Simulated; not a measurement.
# Timings for CHBFK: PBE0 and CCSD(T)

CHBFK has 5 atoms, and is taken here as neutral and with spin multiplicity 1. A run at the CCSD(T)/def2-TZVPP level (140 basis functions) took 16 s, on 2 threads of an Arm Neoverse V2. Every run below took under a minute.

Neighbour distances include: K–F 2.70 Å, K–C 2.63 Å, K–B 2.98 Å, C–F 1.36 Å. Single points, run with an electronic-structure code. Each one ran with 2 threads of an Arm Neoverse V2.
- PBE0 (def2-TZVPD, 159 functions; also forces): 2.6 s; energy −762.95512 hartree, HOMO–LUMO gap 3.23 eV, dipole 9.82 D
- CCSD(T) (def2-TZVPP, 140 functions; 8 frozen orbitals): 16 s; energy −762.41939 hartree, correlation energy −0.72706 hartree

No ratio is drawn from the two times, since the runs differ in settings.

The CCSD(T)/def2-TZVPP run was launched with `dft run input.yaml --threads 2 --pin off --max-ram 4350MiB --events-out events.jsonl --progress --plain --runs-dir runs`.

Each time is the wall time of a single run on a host shared with other jobs, which makes it rough. The program was a development build of December 2026, and later builds may differ in speed. Unless noted, its times include a search for a lower state from other starts. Results belong to these settings; their convergence is not shown here.
